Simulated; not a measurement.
# How long does CCSD(T) take for GaBSiH6O?

GaBSiH6O (SMILES B[SiH2][O][GaH2]) has 10 atoms, and is taken here as neutral and with spin multiplicity 1. A run at the CCSD(T)/def2-TZVPP level (236 basis functions) needed 1.8 min, on 4 threads of an Arm Neoverse V2.

Neighbour distances include: Ga–O 1.78 Å, Si–O 1.64 Å, B–Si 2.00 Å, Ga–H 1.56 Å. Single points, run with an electronic-structure code. Each one ran with 4 threads of an Arm Neoverse V2.

| Method | Basis | Energy (hartree) | Correlation energy (hartree) | HOMO–LUMO gap (eV) | Dipole (D) | Wall time | Notes |
| --- | --- | --- | --- | --- | --- | --- | --- |
| BLYP-D4 | def2-TZVPP (236 functions) | −2318.13730 | – | 3.27 | – | 1.8 s |  |
| revPBE-D4 | def2-TZVPP (236 functions) | −2317.86925 | – | 3.26 | – | 1.8 s |  |
| B97M-V | def2-TZVPP (236 functions) | −2317.64043 | – | 3.76 | – | 8.5 s |  |
| r²SCAN-D4 | def2-TZVPP (236 functions) | −2317.99613 | – | 3.81 | 1.18 | 4.1 s | also forces |
| HSE06-D4 | def2-TZVPP (236 functions) | −2317.58066 | – | 4.67 | – | 3.0 s |  |
| PBE0-D4 | def2-TZVPP (236 functions) | −2317.59422 | – | 5.46 | – | 2.6 s |  |
| r²SCANh-D4 | def2-TZVPP (236 functions) | −2317.97908 | – | 4.62 | – | 4.5 s |  |
| PBE-QIDH | def2-TZVPP (236 functions) | −2317.15549 | – | – | – | 4.6 s | 16 frozen orbitals |
| MP2 | def2-QZVPP (453 functions) | −2316.32815 | −0.96875 | – | – | 18 s | 16 frozen orbitals |
| RPA@PBE | def2-TZVPP (236 functions) | −2316.40526 | −1.17452 | – | – | 5.5 s | 16 frozen orbitals |
| CCSD(T) | def2-TZVPP (236 functions) | −2316.05614 | −0.75211 | – | – | 1.8 min | 16 frozen orbitals |

With matching settings and hardware, PBE-QIDH/def2-TZVPP took about 2.6 times as long as BLYP-D4/def2-TZVPP, RPA@PBE/def2-TZVPP about 3.1 times and CCSD(T)/def2-TZVPP about 63 times. No ratio to BLYP-D4/def2-TZVPP is drawn for r²SCAN-D4/def2-TZVPP or MP2/def2-QZVPP, since the runs differ in settings.

The CCSD(T)/def2-TZVPP run was launched with `dft run in.yaml --threads 4 --pin off --events-out ev --progress --plain --max-ram 10444MiB`.

Each time is the wall time of a single run on a host shared with other jobs, which makes it rough. The times of the program are those of a development build of December 2026. Unless noted, its times include a search for a lower state from other starts. Results belong to these settings; their convergence is not shown here.
